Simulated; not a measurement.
# Timings for Mo3S6: PBE, B3LYP and more

Mo3S6 has 9 atoms, and is taken here with a charge of −1 and with spin multiplicity 2. A run at the B3LYP/def2-TZVP level (342 basis functions) finished in 61 s, on 4 threads of an Arm Neoverse V2. Every run below took under five minutes.

Neighbour distances: Mo–Mo 2.67 Å, Mo–S 2.11 to 2.33 Å. Single points, computed with an electronic-structure code. Settings: def2-TZVP (342 functions); unrestricted; no search from other starts; core potential. Each one ran with 4 threads of an Arm Neoverse V2.

| Method | Energy (hartree) | Wall time | Notes |
| --- | --- | --- | --- |
| PBE-D4 | −2593.56195 | 18 s | started from an earlier run |
| r²SCAN-D4 | −2594.39549 | 51 s | started from an earlier run |
| B3LYP | −2594.52883 | 61 s | also forces |
| PBE0-D4 | −2593.54640 | 53 s |  |

No ratio to PBE-D4 is drawn for r²SCAN-D4, B3LYP or PBE0-D4, because of different settings or a start from an earlier run.

The B3LYP run was launched with `dft run in.yaml --threads 4 --pin off --events-out ev --progress --plain --max-ram 6963MiB`.

Times are wall-clock times, each measured once on a shared host, where other jobs can slow it. The program was a development build of December 2026, and later builds may differ in speed. The results hold for the settings shown, and need not be converged.
